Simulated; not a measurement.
# The cost of calculations on SiPF3

SiPF3 (SMILES F[Si]P(F)F) has 5 atoms, and is taken here as neutral and with spin multiplicity 3, which need not be its ground state. A run at the MP2/def2-TZVPP level (177 basis functions) finished in 7.5 s, on 1 thread of an Intel Xeon 6975P-C (Granite Rapids). Every run below took under five minutes.

Neighbour distances at the start: Si–P 2.35 Å, P–F 1.53 to 1.54 Å, Si–F 1.58 Å. Geometry optimisations, run with an electronic-structure code. Settings: aug-cc-pV(T+d)Z (248 functions); unrestricted. Each run used 4 threads of an AMD EPYC 7R43 (Zen 3).
- r²SCAN: 84 s; energy −930.39717 hartree, dipole 0.15 D
- B3LYP: 89 s; energy −930.60004 hartree, dipole 0.18 D
- PBE0: 77 s; energy −930.02915 hartree, dipole 0.22 D

No ratio to r²SCAN is drawn for B3LYP or PBE0, because of possibly different numbers of steps.

Another geometry was used too. Neighbour distances: Si–P 2.37 Å, P–F 1.61 Å, Si–F 1.65 Å. Single points, run with an electronic-structure code. Settings: unrestricted. Hardware for each run: 1 thread of an Intel Xeon 6975P-C (Granite Rapids).
- MP2 (def2-TZVPP, 177 functions; 13 frozen orbitals): 7.5 s; energy −929.14561 hartree, correlation energy −0.96329 hartree
- CCSD(T) (def2-SVP, 78 functions; 13 frozen orbitals): 9.6 s; energy −928.31903 hartree, correlation energy −0.76720 hartree

No cost ratio is given, since the runs differ in settings.

The MP2/def2-TZVPP run was launched with `dft run input.yaml --threads 1 --pin off --max-ram 2610MiB --events-out events.jsonl --progress --plain --runs-dir runs`.

Times are wall-clock times, each measured once on a host shared with other jobs, which makes it rough. The program was a development build of December 2026, and later builds may differ in speed. Unless noted, its times include a search for a lower state from other starts. Results belong to these settings; their convergence is not shown here.
